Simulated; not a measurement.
# What LDA and r²SCAN cost for MoSb

The system is a crystal of composition MoSb. A run at the r²SCAN level (4 atoms, 10×10×6 k mesh) finished in 14 s, on 2 threads of an Arm Neoverse V2.

Cell: 4 atoms, space group P6_3/mmc, edges of 4.358, 4.358 and 5.253 Å, angles of 90°, 90° and 120°, 21.60 Å³ per atom. Single points with forces, stress and populations, computed with an electronic-structure code. Settings: a 10×10×6 k mesh; no spin polarisation. Each one ran with 2 threads of an Arm Neoverse V2.
- LDA (plane waves to 420 eV with PAW): 5.1 s; no gap, pressure −7.4 GPa
- PBEsol (plane waves to 420 eV with PAW): 5.5 s; no gap, pressure −4.8 GPa
- r²SCAN (plane waves to 500 eV with PAW; also fields on a grid): 14 s; no gap, pressure −1.7 GPa

No ratio to LDA is drawn for r²SCAN, since the runs differ in settings.

The r²SCAN run was launched with `dft run input.yaml --threads 2 --pin off --max-ram 2662MiB --backend cpu --events-out ev --progress --plain --runs-dir out`.

Times are wall-clock times, each measured once on a shared host, where other jobs can slow it. The times of the program are those of a development build of December 2026. Results belong to these settings; their convergence is not shown here.
